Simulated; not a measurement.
What HF and r²SCAN cost for C4H8F

C4H8F (SMILES CC(C)[CH]F) has 13 atoms, and is taken here as neutral and with spin multiplicity 2. A run at the r²SCAN-D4/def2-SVP level (110 basis functions) finished in 9.9 s, on 2 threads of an AMD EPYC (Zen 3).

Neighbour distances: C–F 1.35 Å, C–C 1.48 to 1.54 Å, C–H 1.08 to 1.10 Å. Single points, run with an electronic-structure code. Settings: unrestricted. Each run used 2 threads of an AMD EPYC (Zen 3).

Method     Basis                     Energy (hartree)  Wall time  Notes
r²SCAN-D4  def2-SVP (110 functions)  −256.68590        9.9 s      no search from other starts
HF         STO-3G (33 functions)     −252.28056        1.2 s

No cost ratio is given, since the runs differ in settings.

The r²SCAN-D4/def2-SVP run was launched with:
    dft run input.yaml --threads 2 --pin off --max-ram 4350MiB --events-out events.jsonl --progress --plain --runs-dir runs

Times are wall-clock times, each measured once on a host shared with other jobs, which makes it rough. The program was a development build of December 2026, and later builds may differ in speed. Unless noted, its times include a search for a lower state from other starts. The results hold for the settings shown, and need not be converged.
